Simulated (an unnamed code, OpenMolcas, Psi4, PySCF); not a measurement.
# SnO at 20 levels of theory: results, times and hardware

SnO has 2 atoms, and is taken here with a charge of −1 and with spin multiplicity 2. A run at the CCSD(T)/def2-TZVPPD level (96 basis functions) took 62 s in the unnamed code, on 1 thread of an Arm Neoverse V1.

Neighbour distances: Sn–O 1.82 Å. Single points, run with the unnamed code. Settings: unrestricted.

| Method | Basis | Energy (hartree) | Correlation energy (hartree) | Wall time | Hardware | Notes |
| --- | --- | --- | --- | --- | --- | --- |
| BLYP | def2-TZVPPD (96 functions) | −289.52652 | – | 18 s | 1 thread, Arm Neoverse V1 | core potential |
| PBE | def2-TZVPPD (96 functions) | −289.50144 | – | 20 s | 1 thread, Arm Neoverse V1 | core potential |
| r²SCAN | def2-TZVPPD (96 functions) | −289.61771 | – | 24 s | 1 thread, Arm Neoverse V1 | core potential |
| HF | def2-TZVPPD (96 functions) | −288.23247 | – | 16 s | 1 thread, Arm Neoverse V1 | core potential |
| HSE06 | def2-TZVPPD (96 functions) | −289.48898 | – | 15 s | 1 thread, Arm Neoverse V1 | core potential |
| PBE0 | def2-TZVPPD (96 functions) | −289.49366 | – | 14 s | 1 thread, Arm Neoverse V1 | core potential |
| ωB97M-V | def2-TZVPPD (96 functions) | −289.50211 | – | 73 s | 1 thread, Arm Neoverse V1 | core potential |
| PBE-QIDH | def2-TZVPPD (96 functions) | −289.28484 | – | 17 s | 1 thread, Arm Neoverse V1 | 5 frozen orbitals; core potential |
| MP2 | def2-TZVPPD (96 functions) | −288.74873 | −0.51626 | 23 s | 1 thread, Arm Neoverse V1 | 5 frozen orbitals; core potential |
| RPA@PBE | def2-TZVPPD (96 functions) | −288.99335 | −0.79995 | 30 s | 1 thread, Arm Neoverse V1 | 5 frozen orbitals; core potential |
| CCSD(T) | def2-TZVPPD (96 functions) | −288.79903 | −0.56656 | 62 s | 1 thread, Arm Neoverse V1 | 5 frozen orbitals; core potential |
| CCSDT | STO-3G (32 functions) | −6036.96917 | −0.08022 | 4.5 s | 1 thread, Arm Neoverse V2 | 19 frozen orbitals |
| CCSDT(Q) | STO-3G (32 functions) | −6036.96971 | −0.08075 | 6.6 s | 1 thread, Arm Neoverse V2 | 19 frozen orbitals |
| CCSDTQ | STO-3G (32 functions) | −6036.96857 | −0.07961 | 1.7 min | 1 thread, Arm Neoverse V2 | 19 frozen orbitals |
| full CI | STO-3G (32 functions) | −6036.96864 | – | 4.5 s | 1 thread, Arm Neoverse V2 | 19 frozen orbitals |

No ratio to PBE/def2-TZVPPD is drawn for the higher levels, because of different hardware or settings or searches for a lower state. The highest filled level lies above zero in at least one run, where the extra charge is then held only by the finite basis. ⟨S²⟩ of the unrestricted determinant reaches 1.54, against 0.75 for a pure spin state. MP2/def2-TZVPPD gives 91 % of the correlation energy of CCSD(T)/def2-TZVPPD. The T1 diagnostic reaches 0.089, so coupled cluster is less dependable here than usual.

The geometry is the same as above. Single points, computed with Psi4 1.11. Settings: def2-TZVPPD (96 functions); unrestricted; core potential.

| Method | Energy (hartree) | Correlation energy (hartree) | Hardware | Notes |
| --- | --- | --- | --- | --- |
| PBE | −289.50144 | – | 1 thread, Intel Xeon at 2.5 GHz (Skylake/Cascade Lake) | also forces |
| r²SCAN | −289.61785 | – | 1 thread, Intel Xeon at 2.5 GHz (Skylake/Cascade Lake) | also forces |
| HF | −288.22980 | – | 1 thread, Intel Xeon Platinum 8223CL (Skylake/Cascade Lake) | also forces |
| ωB97M-V | −289.50213 | – | 1 thread, Intel Xeon at 2.5 GHz (Skylake/Cascade Lake) |  |
| DSD-PBEP86 | −289.11439 | – | 1 thread, Intel Xeon Platinum 8223CL (Skylake/Cascade Lake) | 5 frozen orbitals; density fitting for correlation |
| MP2 | −288.79736 | −0.56756 | 1 thread, Intel Xeon Platinum 8223CL (Skylake/Cascade Lake) | 5 frozen orbitals |
| MP3 | −288.75956 | −0.52976 | 1 thread, Intel Xeon Platinum 8223CL (Skylake/Cascade Lake) | 5 frozen orbitals |
| CCSD | −288.77688 | −0.54708 | 1 thread, Intel Xeon Platinum 8259CL (Cascade Lake) | 5 frozen orbitals |

The highest filled level lies above zero in at least one run, where the extra charge is then held only by the finite basis. MP2 gives 104 % of the correlation energy of CCSD.

The geometry is the same as above. Single points, computed with PySCF 2.14.0. Settings: def2-TZVPPD (96 functions); unrestricted; core potential. Each one ran with 1 thread of an Arm Neoverse V2.

| Method | Energy (hartree) | Correlation energy (hartree) | Notes |
| --- | --- | --- | --- |
| PBE | −289.50144 | – |  |
| r²SCAN | −289.61770 | – |  |
| B3LYP | −289.64803 | – |  |
| B2PLYP | −289.32469 | – | 5 frozen orbitals |
| CCSD(T) | −288.80232 | −0.57252 | 5 frozen orbitals |

The highest filled level lies above zero in at least one run, where the extra charge is then held only by the finite basis.

The geometry is the same as above. Single points, run with OpenMolcas 26.06. Settings: core potential. Hardware for each run: 1 thread of an Arm Neoverse V2.

| Method | Basis | Energy (hartree) | Notes |
| --- | --- | --- | --- |
| PBE | def2-TZVPPD (96 functions) | −289.50143 | unrestricted |
| r²SCAN | def2-TZVPPD (96 functions) | −289.61764 | unrestricted |
| HF | def2-TZVPPD (96 functions) | −288.22980 | unrestricted |
| PBE0 | def2-TZVPPD (96 functions) | −289.49365 | unrestricted |
| CCSD(T) | def2-TZVP (81 functions) | −288.78934 | 5 frozen orbitals; restricted open-shell |

The highest filled level lies above zero in at least one run, where the extra charge is then held only by the finite basis.

The CCSD(T)/def2-TZVPPD (unnamed code) run was launched with `dft run job.yaml --threads 1 --pin off --max-ram 3480MiB --events-out events.jsonl --progress --plain --runs-dir runs`.

Each time is the wall time of a single run on a host shared with other jobs, which makes it rough. The times of the unnamed code are those of a development build of December 2026. Unless noted, its times include a search for a lower state from other starts. Results belong to these settings; their convergence is not shown here.
